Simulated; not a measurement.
# How long does r²SCAN take for InBNH2ClF?

InBNH2ClF (SMILES FB1[NH][InH]<-[Cl]1) has 7 atoms, and is taken here as neutral and with spin multiplicity 2. A run at the r²SCAN-D4/def2-SVP level (96 basis functions) finished in 1.9 s, on 2 threads of an Intel Xeon 6975P-C (Granite Rapids).

Neighbour distances include: In–Cl 2.72 Å, In–N 2.29 Å, B–Cl 1.78 Å, B–F 1.33 Å. Single points, computed with an electronic-structure code. Settings: unrestricted. Hardware for each run: 2 threads of an Intel Xeon 6975P-C (Granite Rapids).
- r²SCAN-D4 (def2-SVP, 96 functions; no search from other starts; core potential): 1.9 s; energy −830.76451 hartree
- HF (STO-3G, 53 functions): 0.54 s; energy −6314.87677 hartree

No cost ratio is given, since the runs differ in settings.

The r²SCAN-D4/def2-SVP run was launched with `dft run input.yaml --threads 2 --pin off --max-ram 4350MiB --events-out events.jsonl --progress --plain --runs-dir runs`.

Each time is the wall time of a single run on a host shared with other jobs, which makes it rough. The program was a development build of December 2026, and later builds may differ in speed. Unless noted, its times include a search for a lower state from other starts. The results hold for the settings shown, and need not be converged.
